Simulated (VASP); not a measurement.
What PBE and r²SCAN cost for Be4Si2H2O9

The system is a periodic cell of composition Be4Si2H2O9. A run at the r²SCAN level (34 atoms, 3×3×5 k mesh) took 4.2 min in VASP, on one NVIDIA H100 GPU and 1 MPI rank on an AMD EPYC 7R13 (Zen 3). Every run below took under ten minutes.

Cell: 34 atoms, space group Cmc2_1, edges of 8.790, 8.790 and 4.568 Å, angles of 90°, 90° and 120.6°, 8.94 Å³ per atom. Single points with forces, stress and field gradients, run with VASP 6.6.1. Settings: a 3×3×5 k mesh; no spin polarisation. Each run used one NVIDIA H100 GPU and 1 MPI rank on an AMD EPYC 7R13 (Zen 3).

Method  Basis                       Gap (eV)  Pressure (GPa)  Largest force (eV/Å)  Wall time  Notes
PBE     PAW (Be, H, O, Si), 520 eV  5.95      2.6             0.106                 5.2 min    symmetry off
r²SCAN  PAW (Be, H, O, Si), 580 eV  6.61      −2.5            0.324                 4.2 min

No cost ratio is given, since the runs differ in settings. The time of r²SCAN includes a first step with PBE, which took 1.7 min. A busy host probably lengthened the run of r²SCAN.

Each step of the r²SCAN run was launched with:
    mpirun -np 1 vasp_std > vasp.out

Each time is the wall time of a single run on a shared host, where other jobs can slow it. Other jobs may have used the GPU too. Gaps are read on the k mesh, which can miss the band edges. The results hold for the settings shown, and need not be converged.
